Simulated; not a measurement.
# The cost of calculations on BSi2H5O

BSi2H5O (SMILES BO[SiH]=[SiH2]) has 9 atoms, and is taken here as neutral and with spin multiplicity 1. A run at the r²SCAN-D4/def2-SVP level (89 basis functions) took 1.6 s, on 2 threads of an Arm Neoverse V1. Every run below took under ten seconds.

Neighbour distances include: Si–Si 2.23 Å, Si–O 1.61 Å, B–O 1.30 Å, Si–H 1.49 to 1.50 Å. Single points, run with an electronic-structure code. Hardware for each run: 2 threads of an Arm Neoverse V1.

| Method | Basis | Energy (hartree) | Wall time | Notes |
| --- | --- | --- | --- | --- |
| r²SCAN-D4 | def2-SVP (89 functions) | −681.66083 | 1.6 s | no search from other starts |
| HF | STO-3G (33 functions) | −672.27034 | 0.14 s |  |

No cost ratio is given, since the runs differ in settings.

The r²SCAN-D4/def2-SVP run was launched with `dft run input.yaml --threads 2 --pin off --max-ram 4350MiB --events-out events.jsonl --progress --plain --runs-dir runs`.

Each time is the wall time of a single run on a shared host, where other jobs can slow it. The times of the program are those of a development build of December 2026. Unless noted, its times include a search for a lower state from other starts. The results hold for the settings shown, and need not be converged.
